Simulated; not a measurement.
# The cost of calculations on C2H4LiO2

C2H4LiO2 (SMILES [Li][O][C](C)O) has 9 atoms, and is taken here as neutral and with spin multiplicity 2. A run at the CCSD(T)/def2-SVP level (85 basis functions) finished in 19 s, on 2 threads of an Arm Neoverse V1.

Neighbour distances include: C–O 1.22 to 1.32 Å, C–C 1.49 Å, Li–O 1.90 Å, O–H 0.97 Å. Single points, run with an electronic-structure code. Settings: unrestricted. Each one ran with 2 threads of an Arm Neoverse V1.

| Method | Basis | Energy (hartree) | Correlation energy (hartree) | Dipole (D) | Wall time | Notes |
| --- | --- | --- | --- | --- | --- | --- |
| PBE0 | def2-TZVPD (207 functions) | −236.41772 | – | 5.96 | 16 s | also forces |
| MP2 | def2-TZVPP (199 functions) | −236.18974 | −0.82799 | – | 5.7 s | 4 frozen orbitals |
| CCSD(T) | def2-SVP (85 functions) | −235.77163 | −0.68542 | – | 19 s | 4 frozen orbitals |

No ratio to PBE0/def2-TZVPD is drawn for MP2/def2-TZVPP or CCSD(T)/def2-SVP, since the runs differ in settings.

Another geometry was used too. Neighbour distances include: C–O 1.29 to 1.39 Å, C–C 1.50 Å, Li–O 1.64 Å, O–H 0.96 Å. Single point, run with an electronic-structure code. Settings: def2-SVP (85 functions); unrestricted; no search from other starts. r²SCAN-D4 took 3.0 s on 2 threads of an Arm Neoverse V1. Result: energy −236.28255 hartree.

The CCSD(T)/def2-SVP run was launched with `dft run input.yaml --threads 2 --pin off --max-ram 4350MiB --events-out events.jsonl --progress --plain --runs-dir runs`.

Times are wall-clock times, each measured once on a shared host, where other jobs can slow it. The program was a development build of December 2026, and later builds may differ in speed. Unless noted, its times include a search for a lower state from other starts. The results hold for the settings shown, and need not be converged.
